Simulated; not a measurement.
C4H: results and run times by method

C4H (SMILES [C]=C1[C]=C1) has 5 atoms, and is taken here as neutral and with spin multiplicity 2. A run at the CCSD(T)/def2-SVP level (61 basis functions) needed 7.2 s, on 1 thread of an Arm Neoverse V1. Every run below took under ten seconds.

Neighbour distances: C–C 1.33 to 1.52 Å, C–H 1.09 Å. Single points, run with an electronic-structure code. Settings: unrestricted. Hardware for each run: 1 thread of an Arm Neoverse V1.

Method   Basis                       Energy (hartree)  Correlation energy (hartree)  Wall time  Notes
MP2      def2-TZVPP (138 functions)  −152.36220        −0.53059                      9.0 s      4 frozen orbitals
CCSD(T)  def2-SVP (61 functions)     −152.15425        −0.50002                      7.2 s      4 frozen orbitals

No cost ratio is given, since the runs differ in settings.

Another geometry was used too. Neighbour distances: C–C 1.29 to 1.52 Å, C–H 1.07 Å. Single point, run with an electronic-structure code. Settings: def2-SVP (61 functions); unrestricted; no search from other starts. r²SCAN-D4 took 2.7 s on 1 thread of an Arm Neoverse V1. Result: energy −152.50537 hartree.

The CCSD(T)/def2-SVP run was launched with:
    dft run input.yaml --threads 1 --pin off --max-ram 2610MiB --events-out events.jsonl --progress --plain --runs-dir runs

Times are wall-clock times, each measured once on a host shared with other jobs, which makes it rough. The times of the program are those of a development build of December 2026. Unless noted, its times include a search for a lower state from other starts. The results hold for the settings shown, and need not be converged.
